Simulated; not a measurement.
# What PBE and r²SCAN cost for TeF4

The system is a crystal of composition TeF4. A run at the r²SCAN level (5 atoms, 6×6×8 k mesh) needed 9.1 s, on 1 thread of an Intel Xeon 6975P-C (Granite Rapids), building on an earlier run. Every run below took under ten seconds.

Cell: 5 atoms, space group Cmmm, edges of 5.030, 5.030 and 3.583 Å, angles of 90°, 90° and 102.7°, 17.69 Å³ per atom. Single points, run with an electronic-structure code. Settings: a 6×6×8 k mesh; no spin polarisation; started from an earlier run. Each run used 1 thread of an Intel Xeon 6975P-C (Granite Rapids).

| Method | Basis | Gap (eV) | Wall time | Notes |
| --- | --- | --- | --- | --- |
| PBE | PAW, 420 eV | 1.13 | 9.0 s | also bands on a path |
| r²SCAN | PAW, 500 eV | 1.28 | 9.1 s | also analysis of states |

No cost ratio is given, since the runs differ in settings.

The r²SCAN run was launched with `dft run input.yaml --threads 1 --pin off --max-ram 2560MiB --backend cpu --events-out ev --progress --plain --runs-dir out`.

Each time is the wall time of a single run on a host shared with other jobs, which makes it rough. The program was a development build of December 2026, and later builds may differ in speed. Gaps are read on the k mesh, which can miss the band edges. Results belong to these settings; their convergence is not shown here.
